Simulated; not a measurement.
C3H9Cl2InOSi at 11 levels of theory: results, times and hardware

C3H9Cl2InOSi (SMILES C[Si](C)(C)[O][In]([Cl])[Cl]) has 17 atoms, and is taken here as neutral and with spin multiplicity 1. A run at the CCSD(T)/def2-TZVPP level (426 basis functions) took 53 s, on one NVIDIA H100 GPU and 4 threads of an AMD EPYC 7R13 (Zen 3). Every run below took under a minute.

Neighbour distances include: In–Cl 2.29 to 2.31 Å, In–O 1.94 Å, Si–O 1.66 Å, Si–C 1.86 to 1.87 Å. Single points, computed with an electronic-structure code. Settings: core potential. Hardware for each run: one NVIDIA H100 GPU and 4 threads of an AMD EPYC 7R13 (Zen 3).

Method        Basis                       Energy (hartree)  Correlation energy (hartree)  HOMO–LUMO gap (eV)  Dipole (D)  Wall time  Notes
BLYP-D4       def2-TZVPP (426 functions)  −1595.21193       –                             3.40                –           9.0 s
revPBE-D4     def2-TZVPP (426 functions)  −1595.11360       –                             3.53                –           5.5 s
B97M-V        def2-TZVPP (426 functions)  −1595.00147       –                             3.98                –           8.5 s
r²SCAN-D4     def2-TZVPP (426 functions)  −1595.20544       –                             3.96                1.64        11 s       also forces
CAM-B3LYP-D4  def2-TZVPP (426 functions)  −1595.25670       –                             8.05                –           14 s
HSE06-D4      def2-TZVPP (426 functions)  −1594.64821       –                             4.92                –           15 s
PBE0-D4       def2-TZVPP (426 functions)  −1594.68323       –                             5.69                –           12 s
PBE-QIDH      def2-TZVPP (426 functions)  −1594.19437       –                             –                   –           14 s       23 frozen orbitals
MP2           def2-QZVPP (790 functions)  −1593.06927       −1.83134                      –                   –           17 s       23 frozen orbitals
RPA@PBE       def2-TZVPP (426 functions)  −1593.55915       −2.47403                      –                   –           9.5 s      23 frozen orbitals
CCSD(T)       def2-TZVPP (426 functions)  −1592.86505       −1.67289                      –                   –           53 s       23 frozen orbitals

No ratio to BLYP-D4/def2-TZVPP is drawn for the higher levels, because of different settings or a GPU on a shared host.

The CCSD(T)/def2-TZVPP run was launched with:
    dft run in.yaml --threads 4 --pin off --events-out ev --progress --plain --max-ram 66560MiB --backend cuda --devices 0, --max-vram 37GiB

Times are wall-clock times, each measured once on a shared host, where other jobs can slow it. Other jobs may have used the GPU too. The program was a development build of December 2026, and later builds may differ in speed. Unless noted, its times include a search for a lower state from other starts. Results belong to these settings; their convergence is not shown here.
